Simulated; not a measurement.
# Timings for C3H7FO4S: r²SCAN, CCSD(T) and more

C3H7FO4S (SMILES COC(F)OS(C)(=O)=O) has 16 atoms, and is taken here as neutral and with spin multiplicity 1. A run at the CCSD(T)/def2-SVP level (165 basis functions) needed 96 s, on 4 threads of an Arm Neoverse V1. Every run below took under five minutes.

Neighbour distances include: S–O 1.46 to 1.69 Å, C–S 1.80 Å, C–F 1.37 Å, C–O 1.36 to 1.42 Å. Single points, computed with an electronic-structure code. Each run used 4 threads of an Arm Neoverse V1.
- MP2 (def2-TZVPP, 388 functions; 13 frozen orbitals): 17 s; energy −916.18509 hartree, correlation energy −1.90245 hartree
- CCSD(T) (def2-SVP, 165 functions; 13 frozen orbitals): 96 s; energy −915.03815 hartree, correlation energy −1.58223 hartree

No cost ratio is given, since the runs differ in settings.

Another geometry was used too. Neighbour distances include: S–O 1.42 to 1.63 Å, C–S 1.79 Å, C–F 1.35 Å, C–O 1.36 to 1.42 Å. Single point, computed with an electronic-structure code. Settings: def2-SVP (165 functions); no search from other starts. r²SCAN-D4 took 2.6 s on 4 threads of an Arm Neoverse V1. Result: energy −916.58616 hartree.

The CCSD(T)/def2-SVP run was launched with `dft run input.yaml --threads 4 --pin off --max-ram 7830MiB --events-out events.jsonl --progress --plain --runs-dir runs`.

Each time is the wall time of a single run on a shared host, where other jobs can slow it. The times of the program are those of a development build of December 2026. Unless noted, its times include a search for a lower state from other starts. The results hold for the settings shown, and need not be converged.
